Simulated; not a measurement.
# How long does PBE0 take for RuF3?

RuF3 has 4 atoms, and is taken here with a charge of −1 and with spin multiplicity 3, which need not be its ground state. A run at the PBE0-D4/def2-TZVPD level (160 basis functions) took 8.5 s, on 4 threads of an Arm Neoverse V2. Every run below took under a minute.

Neighbour distances: Ru–F 1.82 Å. Single points, computed with an electronic-structure code. Settings: def2-TZVPD (160 functions); unrestricted; no search from other starts; core potential. Each run used 4 threads of an Arm Neoverse V2.
- PBE-D4 (started from an earlier run): 9.0 s; energy −394.39284 hartree
- r²SCAN-D4 (started from an earlier run): 11 s; energy −394.56154 hartree
- PBE0-D4: 8.5 s; energy −394.33646 hartree

No ratio to PBE-D4 is drawn for r²SCAN-D4 or PBE0-D4, because of different settings or a start from an earlier run. The highest filled level lies above zero in at least one run, where the extra charge is then held only by the finite basis. ⟨S²⟩ of the unrestricted determinant reaches 2.25, against 2.00 for a pure spin state.

The PBE0-D4 run was launched with `dft run in.yaml --threads 4 --pin off --events-out ev --progress --plain --max-ram 3916MiB`.

Each time is the wall time of a single run on a host shared with other jobs, which makes it rough. The times of the program are those of a development build of December 2026. The results hold for the settings shown, and need not be converged.
